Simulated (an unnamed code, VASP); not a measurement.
# Timings for BAsI6: r²SCAN

The system is a crystal of composition BAsI6. A relaxation of cell and atoms at the r²SCAN+rVV10 level (8 atoms, 6×6×4 k mesh) finished in 2.2 h in VASP, with 1 MPI rank on an Intel Xeon (Emerald Rapids).

Starting cell: 8 atoms, space group P4/mmm, edges of 4.924, 4.924 and 9.666 Å, angles of 90°, 29.30 Å³ per atom. Relaxation of cell and atoms, computed with VASP 6.6.1. Settings: plane waves to 600 eV with PAW (As, B, I); a 6×6×4 k mesh; no spin polarisation. r²SCAN+rVV10 took 2.2 h with 1 MPI rank on an Intel Xeon (Emerald Rapids). Result: relaxed volume 33.06 Å³/atom, no gap.

The time of r²SCAN+rVV10 includes a first step with PBE, which took 2.8 min.

Starting cell: 8 atoms, space group P1, edges of 4.885, 4.976 and 9.677 Å, angles of 89°, 89.8° and 90.6°, 29.40 Å³ per atom. Relaxation of cell and atoms, computed with the unnamed code. Further output: fields on a grid. Settings: plane waves to 420 eV with PAW; a 4×4×2 k mesh; no spin polarisation; PBEsol. Result: relaxed volume 38.21 Å³/atom, gap 1.22 eV.

Each step of the r²SCAN+rVV10 run was launched with `mpirun -np 1 vasp_std > vasp.out`.

Times are wall-clock times, each measured once on a host shared with other jobs, which makes it rough. Gaps are read on the k mesh, which can miss the band edges. Results belong to these settings; their convergence is not shown here.
